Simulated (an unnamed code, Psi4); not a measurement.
What PBE and CCSD(T) cost for BNH2Cl2

BNH2Cl2 has 6 atoms, and is taken here with a charge of +1 and with spin multiplicity 2. A run at the CCSD(T)/def2-QZVPP level (314 basis functions) finished in 33 s in the unnamed code, on one NVIDIA H100 GPU and 2 threads of an AMD EPYC 7R13 (Zen 3).

Neighbour distances: B–Cl 1.76 Å, B–N 1.38 Å, N–H 1.01 Å. Single points, computed with the unnamed code. Settings: unrestricted.

Method     Basis                       Energy (hartree)  Correlation energy (hartree)  Wall time  Hardware                                            Notes
PBE-D4     def2-TZVPP (174 functions)  −1000.54461       –                             26 s       2 threads, AMD EPYC 7R13 (Zen 3)
r²SCAN-D4  def2-TZVPP (174 functions)  −1000.91138       –                             90 s       2 threads, AMD EPYC 7R13 (Zen 3)
B3LYP-D4   def2-TZVPP (174 functions)  −1001.05177       –                             49 s       2 threads, AMD EPYC 7R13 (Zen 3)
PBE0-D4    def2-TZVPP (174 functions)  −1000.61391       –                             32 s       2 threads, AMD EPYC 7R13 (Zen 3)
ωB97M-V    def2-TZVPP (174 functions)  −1000.92756       –                             72 s       2 threads, AMD EPYC 7R13 (Zen 3)
B2PLYP     def2-TZVPP (174 functions)  −1000.67895       –                             27 s       2 threads, AMD EPYC 7R13 (Zen 3)                    12 frozen orbitals
CCSD(T)    def2-TZVPP (174 functions)  −999.85118        −0.71747                      17 s       1 × NVIDIA H100 + 2 threads, AMD EPYC 7R13 (Zen 3)  12 frozen orbitals
CCSD(T)    def2-QZVPP (314 functions)  −999.93534        −0.77272                      33 s       1 × NVIDIA H100 + 2 threads, AMD EPYC 7R13 (Zen 3)  12 frozen orbitals

No ratio to PBE-D4/def2-TZVPP is drawn for the higher levels, because of different hardware or settings or searches for a lower state. A busy host probably lengthened the runs of CCSD(T)/def2-TZVPP and CCSD(T)/def2-QZVPP.

Neighbour distances: B–Cl 1.76 Å, B–N 1.38 Å, N–H 1.01 Å. Single points, run with Psi4 1.11. Settings: def2-SVPD (110 functions); unrestricted.

Method      Energy (hartree)  Correlation energy (hartree)  Notes
r²SCAN      −1000.52013       –                             also forces
HF          −998.69913        –                             also forces
PBE0        −1000.20595       –                             also forces
DSD-PBEP86  −999.75624        –                             12 frozen orbitals; density fitting for correlation
MP2         −999.24182        −0.54268                      12 frozen orbitals
MP3         −999.27643        −0.57730                      12 frozen orbitals

No ratio to r²SCAN is drawn for the higher levels, since the runs differ in hardware or settings.

The CCSD(T)/def2-QZVPP run was launched with:
    dft run in.yaml --threads 2 --pin off --events-out ev --progress --plain --max-ram 32768MiB --backend cuda --devices 0, --max-vram 18GiB

Times are wall-clock times, each measured once on a shared host, where other jobs can slow it. Other jobs may have used the GPU too. The times of the unnamed code are those of a development build of December 2026. Unless noted, its times include a search for a lower state from other starts. The results hold for the settings shown, and need not be converged.
